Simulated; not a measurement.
# ZnBSi2H7: results and run times by method

ZnBSi2H7 has 11 atoms, and is taken here as neutral and with spin multiplicity 3, which need not be its ground state. A run at the PBE0/def2-TZVPD level (237 basis functions) needed 27 s, on 2 threads of an Arm Neoverse V1. Every run below took under a minute.

Neighbour distances include: Zn–B 2.10 Å, Si–Si 2.35 Å, B–Si 2.02 Å, Si–H 1.49 to 1.50 Å. Single point, run with an electronic-structure code. Settings: def2-TZVPD (237 functions); unrestricted. PBE0 took 27 s on 2 threads of an Arm Neoverse V1. Result: energy −2386.80299 hartree.

Another geometry was used too. Neighbour distances include: Zn–B 2.09 Å, Si–Si 2.32 Å, B–Si 1.97 Å, Si–H 1.46 to 1.49 Å. Single point, computed with an electronic-structure code. Settings: def2-SVP (116 functions); unrestricted; no search from other starts. r²SCAN-D4 took 6.9 s on 2 threads of an Arm Neoverse V1. Result: energy −2386.75953 hartree.

The PBE0/def2-TZVPD run was launched with `dft run input.yaml --threads 2 --pin off --max-ram 4350MiB --events-out events.jsonl --progress --plain --runs-dir runs`.

Times are wall-clock times, each measured once on a shared host, where other jobs can slow it. The program was a development build of December 2026, and later builds may differ in speed. Unless noted, its times include a search for a lower state from other starts. The results hold for the settings shown, and need not be converged.
